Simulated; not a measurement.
# Timings for CH3N2: PBE, CCSD(T) and more

CH3N2 (SMILES [NH+]#CN) has 6 atoms, and is taken here with a charge of +1 and with spin multiplicity 1. A run at the CCSD(T)/def2-QZVPP level (258 basis functions) needed 2.0 min, on 4 threads of an Intel Xeon at 2.5 GHz (Skylake/Cascade Lake). Every run below took under five minutes.

Neighbour distances: C–N 1.15 to 1.28 Å, N–H 1.01 Å. Single points, computed with an electronic-structure code. Each run used 4 threads of an Intel Xeon at 2.5 GHz (Skylake/Cascade Lake).

| Method | Basis | Energy (hartree) | Correlation energy (hartree) | Wall time | Notes |
| --- | --- | --- | --- | --- | --- |
| LDA | def2-TZVPP | −147.91823 | – | 3.9 s |  |
| PBE-D4 | def2-TZVPP | −148.99748 | – | 3.3 s |  |
| r²SCAN-D4 | def2-TZVPP | −149.08627 | – | 4.2 s |  |
| B3LYP-D4 | def2-TZVPP | −149.17583 | – | 4.2 s |  |
| PBE0-D4 | def2-SVP (57 functions) | −148.82925 | – | 2.4 s |  |
| ωB97M-V | def2-TZVPP | −149.11558 | – | 8.2 s |  |
| B2PLYP | def2-TZVPP | −149.05414 | – | 7.9 s | 3 frozen orbitals |
| CCSD(T) | def2-TZVPP | −148.87162 | −0.57634 | 23 s | 3 frozen orbitals |
| CCSD(T) | def2-QZVPP (258 functions) | −148.91107 | −0.60962 | 2.0 min | 3 frozen orbitals |

No ratio to PBE-D4/def2-TZVPP is drawn for the higher levels, because of different settings or possibly different loads on the hosts. A busy host probably lengthened the run of LDA/def2-TZVPP.

The CCSD(T)/def2-QZVPP run was launched with `dft run input.yaml --threads 4 --pin off --max-ram 10240MiB --backend cpu --events-out ev --progress --plain --runs-dir out`.

Each time is the wall time of a single run on a host shared with other jobs, which makes it rough. The times of the program are those of a development build of December 2026. Unless noted, its times include a search for a lower state from other starts. Results belong to these settings; their convergence is not shown here.
